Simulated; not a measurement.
# MoSOClF at 4 levels of theory: results, times and hardware

MoSOClF (SMILES [O]=[Mo]([F])(=[S])[Cl]) has 5 atoms, and is taken here as neutral and with spin multiplicity 3, which need not be its ground state. A run at the CCSD(T)/def2-SVP level (95 basis functions) took 84 s, on 2 threads of an Arm Neoverse V1. Every run below took under five minutes.

Neighbour distances: Mo–Cl 2.27 Å, Mo–S 2.31 Å, Mo–F 1.85 Å, Mo–O 1.65 Å. Single points, computed with an electronic-structure code. Settings: unrestricted; core potential. Each run used 2 threads of an Arm Neoverse V1.

| Method | Basis | Energy (hartree) | Correlation energy (hartree) | Wall time | Notes |
| --- | --- | --- | --- | --- | --- |
| MP2 | def2-TZVPP (202 functions) | −1100.44201 | −1.37072 | 67 s | 12 frozen orbitals |
| CCSD(T) | def2-SVP (95 functions) | −1099.54566 | −1.02858 | 84 s | 12 frozen orbitals |

No cost ratio is given, since the runs differ in settings.

Another geometry was used too. Neighbour distances: Mo–Cl 2.25 Å, Mo–S 2.10 Å, Mo–F 1.83 Å, Mo–O 1.66 Å. Single point, computed with an electronic-structure code. Settings: def2-TZVPD (212 functions); unrestricted; core potential. PBE0 took 60 s on 2 threads of an Arm Neoverse V1. Result: energy −1101.40412 hartree.

Another geometry was used too. Neighbour distances: Mo–Cl 2.20 Å, Mo–S 2.30 Å, Mo–F 1.77 Å, Mo–O 1.62 Å. Single point, run with an electronic-structure code. Settings: def2-SVP (95 functions); unrestricted; no search from other starts; core potential. r²SCAN-D4 took 6.9 s on 2 threads of an Arm Neoverse V1. Result: energy −1101.24864 hartree.

The CCSD(T)/def2-SVP run was launched with `dft run input.yaml --threads 2 --pin off --max-ram 5220MiB --events-out events.jsonl --progress --plain --runs-dir runs`.

Times are wall-clock times, each measured once on a shared host, where other jobs can slow it. The times of the program are those of a development build of December 2026. Unless noted, its times include a search for a lower state from other starts. The results hold for the settings shown, and need not be converged.
